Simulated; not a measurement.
The cost of calculations on C3H10BN

C3H10BN (SMILES CB(C)CN) has 15 atoms, and is taken here as neutral and with spin multiplicity 1. A run at the CCSD(T)/def2-TZVPP level (295 basis functions) finished in 13 min, on 4 threads of an Arm Neoverse V2.

Neighbour distances: C–N 1.45 Å, B–C 1.57 Å, N–H 1.01 Å, C–H 1.09 to 1.11 Å. Single points, run with an electronic-structure code. Hardware for each run: 4 threads of an Arm Neoverse V2.

Method      Basis                       Energy (hartree)  Correlation energy (hartree)  HOMO–LUMO gap (eV)  Dipole (D)  Wall time  Notes
LDA         def2-TZVPP (295 functions)  −198.13199        –                             3.95                –           1.4 s
revPBE-D4   def2-TZVPP (295 functions)  −199.98989        –                             4.12                –           2.2 s
B97M-V      def2-TZVPP (295 functions)  −200.03091        –                             4.96                –           9.5 s
r²SCAN-D4   def2-TZVPP (295 functions)  −199.89880        –                             4.77                1.13        4.9 s      also forces
HSE06-D4    def2-TZVPP (295 functions)  −199.76701        –                             5.77                –           3.2 s
PBE0-D4     def2-TZVPP (295 functions)  −199.78041        –                             6.56                –           3.0 s
r²SCANh-D4  def2-TZVPP (295 functions)  −199.89245        –                             5.67                –           5.5 s
B2PLYP      def2-TZVPP (295 functions)  −199.83221        –                             –                   –           6.0 s      5 frozen orbitals
MP2         def2-QZVPP (585 functions)  −199.55419        −0.90280                      –                   –           32 s       5 frozen orbitals
RPA@PBE     def2-TZVPP (295 functions)  −200.03041        −1.43440                      –                   –           8.0 s      5 frozen orbitals
CCSD(T)     def2-TZVPP (295 functions)  −199.57870        −0.93707                      –                   –           13 min     5 frozen orbitals

At the same numerical settings on the same kind of machine, B2PLYP/def2-TZVPP took about 4.3 times as long as LDA/def2-TZVPP, RPA@PBE/def2-TZVPP about 5.7 times and CCSD(T)/def2-TZVPP about 560 times. No ratio to LDA/def2-TZVPP is drawn for r²SCAN-D4/def2-TZVPP or MP2/def2-QZVPP, since the runs differ in settings.

Each time is the wall time of a single run on a host shared with other jobs, which makes it rough. The times of the program are those of a development build of December 2026. Unless noted, its times include a search for a lower state from other starts. Results belong to these settings; their convergence is not shown here.
